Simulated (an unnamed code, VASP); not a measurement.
RbSnAs: results and run times by method

The system is a crystal of composition RbSnAs. A relaxation of cell and atoms at the r²SCAN+rVV10 level (6 atoms, 4×4×4 k mesh) finished in 48 min in VASP, with 1 MPI rank on an Intel Xeon.

Starting cell: 6 atoms, space group P4/nmm, edges of 5.108, 5.108 and 7.745 Å, angles of 90°, 33.68 Å³ per atom. Relaxation of cell and atoms, run with VASP 6.6.1. Settings: plane waves to 550 eV with PAW (As, Rb_sv, Sn_d); a 4×4×4 k mesh; no spin polarisation. r²SCAN+rVV10 took 48 min with 1 MPI rank on an Intel Xeon. Result: relaxed volume 33.92 Å³/atom, no gap.

The time of r²SCAN+rVV10 includes a first relaxation with PBE, which took 14 min.

Starting cell: 6 atoms, space group P4/nmm, edges of 5.094, 5.094 and 8.464 Å, angles of 90°, 36.60 Å³ per atom. Relaxation of cell and atoms, computed with the unnamed code. Settings: plane waves to 420 eV with PAW; a 4×4×4 k mesh; no spin polarisation; PBEsol. Result: relaxed volume 33.58 Å³/atom, no gap.

Each step of the r²SCAN+rVV10 run was launched with:
    mpirun -np 1 vasp_std > vasp.out

Times are wall-clock times, each measured once on a shared host, where other jobs can slow it. Results belong to these settings; their convergence is not shown here.
